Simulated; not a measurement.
How long does B3LYP take for CHF2GeO?

CHF2GeO (SMILES C#[O+].[F][Ge][F]) has 6 atoms, and is taken here with a charge of +1 and with spin multiplicity 1. A run at the B3LYP-D4/aug-pcseg-1 level (137 basis functions) took 13 s, on 1 thread of an Intel Xeon at 2.5 GHz (Skylake/Cascade Lake).

Neighbour distances: Ge–F 1.74 Å, C–O 1.09 Å, C–H 1.10 Å. No bond of normal length joins CHO and GeF2, which come within 2.48 Å. Single points, run with an electronic-structure code. Settings: aug-pcseg-1 (137 functions). Each one ran with 1 thread of an Intel Xeon at 2.5 GHz (Skylake/Cascade Lake).

Method            Energy (hartree)  Wall time
BLYP-D3(BJ)-ATM   −2390.10129       11 s
PBE-D3(BJ)-ATM    −2389.42659       9.6 s
B97M-V            −2389.50766       25 s
B3LYP-D4          −2390.08709       13 s
BHLYP-D3(BJ)-ATM  −2389.86185       17 s
LC-ωPBE           −2389.56797       10 s

With matching settings and hardware, B3LYP-D4 took about 0.53 times as long as B97M-V. A ratio under one can come from fewer iterations or a quieter host. No ratio to B97M-V is drawn for BHLYP-D3(BJ)-ATM, because of possibly different loads on the hosts. A busy host probably lengthened the run of BHLYP-D3(BJ)-ATM.

The B3LYP-D4 run was launched with:
    dft run job.yaml --threads 1 --pin off --max-ram 2610MiB --events-out events.jsonl --progress --plain --runs-dir runs

Each time is the wall time of a single run on a host shared with other jobs, which makes it rough. The program was a development build of December 2026, and later builds may differ in speed. Unless noted, its times include a search for a lower state from other starts. The results hold for the settings shown, and need not be converged.
